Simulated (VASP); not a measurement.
TiTc: results and run times by method

The system is a crystal of composition TiTc. A relaxation of cell and atoms at the r²SCAN level (2 atoms, 9×9×9 k mesh) needed 2.1 min in VASP, with 1 MPI rank on an Intel Xeon 6975P-C (Granite Rapids).

Starting cell: 2 atoms, space group Pm-3m, edges of 3.110 Å, angles of 90°, 15.04 Å³ per atom. Relaxations of cell and atoms, run with VASP 6.6.1. Settings: plane waves to 600 eV with PAW (Tc_pv, Ti_sv); no spin polarisation.

Method  k mesh    Relaxed volume (Å³/atom)  Gap (eV)  Wall time  Hardware
PBE     9×9×9     14.95                     none      29 s       1 MPI rank, Intel Xeon 6975P-C (Granite Rapids)
revPBE  9×9×9     15.15                     none      27 s       1 MPI rank, Intel Xeon 6975P-C (Granite Rapids)
SCAN    9×9×9     14.69                     none      2.6 min    1 MPI rank, Intel Xeon 6975P-C (Granite Rapids)
r²SCAN  9×9×9     14.83                     none      2.1 min    1 MPI rank, Intel Xeon 6975P-C (Granite Rapids)
r²SCAN  15×15×15  14.81                     none      11 min     1 MPI rank, AMD EPYC (Zen 5)

No ratio to PBE is drawn for SCAN, r²SCAN (9×9×9 mesh) or r²SCAN (15×15×15 mesh), because of different hardware or settings or possibly different numbers of steps. The cell relaxes to 14.83 Å³ per atom with r²SCAN (9×9×9 mesh), against 14.95 with PBE. The time of r²SCAN (15×15×15 mesh) includes a first step with PBE, which took 46 s. A busy host probably lengthened the run of r²SCAN (9×9×9 mesh).

The r²SCAN (9×9×9 mesh) run was launched with:
    mpirun -np 1 vasp_std > vasp.out

Each time is the wall time of a single run on a host shared with other jobs, which makes it rough. The results hold for the settings shown, and need not be converged.
